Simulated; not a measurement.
# Timings for K3H3: PBE, PBE0 and more

K3H3 has 6 atoms, and is taken here as neutral and with spin multiplicity 1. A run at the PBE0-D4/def2-TZVP level (117 basis functions) finished in 2.0 s, on 4 threads of an Arm Neoverse V1. Every run below took under ten seconds.

Neighbour distances: K–K 4.57 Å, K–H 2.35 Å, H–H 0.75 Å. No bond of normal length joins K2H, K and H2, which come within 3.15 Å. Single points, run with an electronic-structure code. Settings: def2-TZVP (117 functions). Each one ran with 4 threads of an Arm Neoverse V1.
- PBE-D4 (no search from other starts; started from an earlier run): 1.4 s; energy −1800.85068 hartree, HOMO–LUMO gap 0.32 eV
- r²SCAN-D4 (no search from other starts; started from an earlier run): 3.4 s; energy −1801.38983 hartree, HOMO–LUMO gap 0.55 eV
- PBE0-D4: 2.0 s; energy −1800.99511 hartree, HOMO–LUMO gap 1.05 eV

No ratio to PBE-D4 is drawn for r²SCAN-D4 or PBE0-D4, because of different settings or a start from an earlier run.

The PBE0-D4 run was launched with `dft run in.yaml --threads 4 --pin off --events-out ev --progress --plain --max-ram 3916MiB`.

Each time is the wall time of a single run on a host shared with other jobs, which makes it rough. The times of the program are those of a development build of December 2026. Unless noted, its times include a search for a lower state from other starts. Results belong to these settings; their convergence is not shown here.
